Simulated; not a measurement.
How long does CCSD(T) take for C5H5OP?

C5H5OP (SMILES Oc1ccpcc1) has 12 atoms, and is taken here as neutral and with spin multiplicity 1. A run at the CCSD(T)/def2-SVP level (127 basis functions) needed 51 s, on 2 threads of an Intel Xeon at 2.5 GHz (Skylake/Cascade Lake). Every run below took under a minute.

Neighbour distances include: C–P 1.76 Å, C–O 1.36 Å, C–C 1.39 to 1.41 Å, O–H 0.98 Å. Single points, computed with an electronic-structure code. Each one ran with 2 threads of an Intel Xeon at 2.5 GHz (Skylake/Cascade Lake).

Method   Basis                       Energy (hartree)  Correlation energy (hartree)  Wall time  Notes
MP2      def2-TZVPP (298 functions)  −609.11329        −1.17319                      38 s       11 frozen orbitals
CCSD(T)  def2-SVP (127 functions)    −608.55412        −1.03458                      51 s       11 frozen orbitals

No ratio is drawn from the two times, since the runs differ in settings.

Another geometry was used too. Neighbour distances include: C–P 1.73 to 1.74 Å, C–O 1.36 Å, C–C 1.37 to 1.39 Å, O–H 0.97 Å. Single point, run with an electronic-structure code. Settings: def2-SVP (127 functions); no search from other starts. r²SCAN-D4 took 5.4 s on 2 threads of an Intel Xeon at 2.5 GHz (Skylake/Cascade Lake). Result: energy −609.62683 hartree, HOMO–LUMO gap 4.00 eV.

The CCSD(T)/def2-SVP run was launched with:
    dft run input.yaml --threads 2 --pin off --max-ram 5220MiB --events-out events.jsonl --progress --plain --runs-dir runs

Times are wall-clock times, each measured once on a shared host, where other jobs can slow it. The times of the program are those of a development build of December 2026. Unless noted, its times include a search for a lower state from other starts. Results belong to these settings; their convergence is not shown here.
